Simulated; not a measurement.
How long does HSE06 take for MgLa35O54?

The system is a supercell of composition MgLa35O54 with a charge of −1 per cell. A run at the HSE06 level (90 atoms, 1×1×1 k mesh) took 9.0 min, on 8 threads of an Intel Xeon Platinum 8375C (Ice Lake), building on an earlier run. Every run below took under ten minutes.

Cell: 90 atoms, edges of 11.822, 11.822 and 12.376 Å, angles of 90°, 90° and 120°, 16.64 Å³ per atom. Single points with forces, run with an electronic-structure code. Settings: a 1×1×1 k mesh; no spin polarisation.

Method  Basis                         Gap (eV)  Largest force (eV/Å)  Wall time  Hardware                                                Notes
PBE     PAW (an earlier set), 420 eV  3.77      0.011                 8.3 s      8 threads, Intel Xeon Platinum 8488C (Sapphire Rapids)  started from an earlier run
r²SCAN  PAW (an earlier set), 500 eV  4.14      0.088                 39 s       8 threads, Intel Xeon Platinum 8375C (Ice Lake)
HSE06   PAW (an earlier set), 420 eV  5.20      0.182                 9.0 min    8 threads, Intel Xeon Platinum 8375C (Ice Lake)         started from an earlier run; also populations and analysis of states

No ratio to PBE is drawn for r²SCAN or HSE06, since the runs differ in hardware and settings. From PBE to HSE06 the gap goes from 3.77 to 5.20 eV.

The HSE06 run was launched with:
    dft run input.yaml --threads 8 --pin off --max-ram 19783MiB --backend cpu --events-out ev --progress --plain --runs-dir out

Times are wall-clock times, each measured once on a shared host, where other jobs can slow it. The times of the program are those of a development build of December 2026. Gaps lie between the cell's highest filled and lowest empty level on the k mesh. The results hold for the settings shown, and need not be converged.
